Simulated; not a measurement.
# What PBE and r²SCAN cost for Ta2Ru

The system is a crystal of composition Ta2Ru. A run at the r²SCAN level (3 atoms, 20×20×20 k mesh) took 3.7 min, on 1 thread of an AMD EPYC 7R43 (Zen 3). Every run below took under five minutes.

Cell: 3 atoms, space group I4/mmm, edges of 5.393 Å, angles of 145.5°, 145.5° and 49.7°, 16.73 Å³ per atom. Single points with forces, stress, bands on a path, DOS, Bader charges, populations and fields on a grid, run with an electronic-structure code. Settings: a 20×20×20 k mesh; no spin polarisation. Each run used 1 thread of an AMD EPYC 7R43 (Zen 3).

| Method | Basis | Gap (eV) | Pressure (GPa) | Largest force (eV/Å) | Wall time |
| --- | --- | --- | --- | --- | --- |
| PBE | PAW, 420 eV | none | 0.0 | 0.000 | 2.0 min |
| r²SCAN | PAW, 500 eV | none | −3.9 | 0.021 | 3.7 min |

No cost ratio is given, since the runs differ in settings.

The r²SCAN run was launched with `dft run input.yaml --threads 1 --pin off --max-ram 2560MiB --backend cpu --events-out ev --progress --plain --runs-dir out`.

Each time is the wall time of a single run on a shared host, where other jobs can slow it. The times of the program are those of a development build of December 2026. The results hold for the settings shown, and need not be converged.
